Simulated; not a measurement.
# What r²SCAN and CCSD(T) cost for C6H2I2OS

C6H2I2OS (SMILES Ic1cc2occ(I)c2s1) has 12 atoms, and is taken here as neutral and with spin multiplicity 1. A run at the CCSD(T)/def2-SVP level (178 basis functions) needed 23 s, on 8 threads of an Intel Xeon 6975P-C (Granite Rapids). Every run below took under a minute.

Neighbour distances include: C–I 2.07 Å, C–S 1.72 to 1.75 Å, C–O 1.35 to 1.36 Å, C–C 1.37 to 1.43 Å. Single points, run with an electronic-structure code. Settings: core potential.

| Method | Basis | Energy (hartree) | Correlation energy (hartree) | Wall time | Hardware | Notes |
| --- | --- | --- | --- | --- | --- | --- |
| PBE0-D4 | def2-TZVP (366 functions) | −1298.32105 | – | 6.9 s | 8 threads, Arm Neoverse V2 |  |
| MP2 | def2-TZVPP (387 functions) | −1296.47978 | −2.33614 | 4.5 s | 8 threads, Intel Xeon 6975P-C (Granite Rapids) | 20 frozen orbitals; no search from other starts |
| CCSD(T) | def2-SVP (178 functions) | −1295.05374 | −1.41673 | 23 s | 8 threads, Intel Xeon 6975P-C (Granite Rapids) | 20 frozen orbitals; no search from other starts |

No ratio to PBE0-D4/def2-TZVP is drawn for MP2/def2-TZVPP or CCSD(T)/def2-SVP, since the runs differ in hardware and settings.

Another geometry was used too. Neighbour distances include: C–I 2.08 to 2.09 Å, C–S 1.72 to 1.74 Å, C–O 1.34 to 1.35 Å, C–C 1.36 to 1.41 Å. Single point, computed with an electronic-structure code. Settings: def2-SVP (178 functions); no search from other starts; core potential. r²SCAN-D4 took 2.4 s on 8 threads of an Arm Neoverse V2. Result: energy −1298.30869 hartree, HOMO–LUMO gap 3.62 eV.

The CCSD(T)/def2-SVP run was launched with `dft run input.yaml --threads 8 --pin off --max-ram 27840MiB --events-out events.jsonl --progress --plain --runs-dir runs`.

Each time is the wall time of a single run on a shared host, where other jobs can slow it. The times of the program are those of a development build of December 2026. Unless noted, its times include a search for a lower state from other starts. Results belong to these settings; their convergence is not shown here.
